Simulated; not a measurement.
# CsMgBr3 at 3 levels of theory: results, times and hardware

The system is a crystal of composition CsMgBr3. A relaxation of cell and atoms at the r²SCAN level (10 atoms, 6×6×4 k mesh) took 3.0 min, on 1 thread of an Arm Neoverse V1.

Starting cell: 10 atoms, space group P6_3/mmc, edges of 7.648, 7.648 and 6.510 Å, angles of 90°, 90° and 120°, 32.98 Å³ per atom. Relaxations of cell and atoms, computed with an electronic-structure code. Settings: no spin polarisation.

| Method | Basis | k mesh | Relaxed volume (Å³/atom) | Gap (eV) | Wall time | Hardware | Notes |
| --- | --- | --- | --- | --- | --- | --- | --- |
| PBE | PAW, 420 eV | 6×6×4 | 35.12 | 4.04 | 2.6 min | 1 thread, virtual AMD Turin (Zen 5) |  |
| PBEsol | PAW, 420 eV | 6×6×6 | 31.95 | 4.09 | 49 s | 4 threads, Arm Neoverse V1 | also fields on a grid |
| r²SCAN | PAW, 500 eV | 6×6×4 | 33.15 | 4.95 | 3.0 min | 1 thread, Arm Neoverse V1 |  |

No ratio to PBE is drawn for r²SCAN, since the runs differ in hardware and settings.

The r²SCAN run was launched with `dft run input.yaml --threads 1 --pin off --max-ram 2560MiB --backend cpu --events-out ev --progress --plain --runs-dir out`.

Each time is the wall time of a single run on a host shared with other jobs, which makes it rough. The times of the program are those of a development build of December 2026. Gaps are read on the k mesh, which can miss the band edges. Results belong to these settings; their convergence is not shown here.
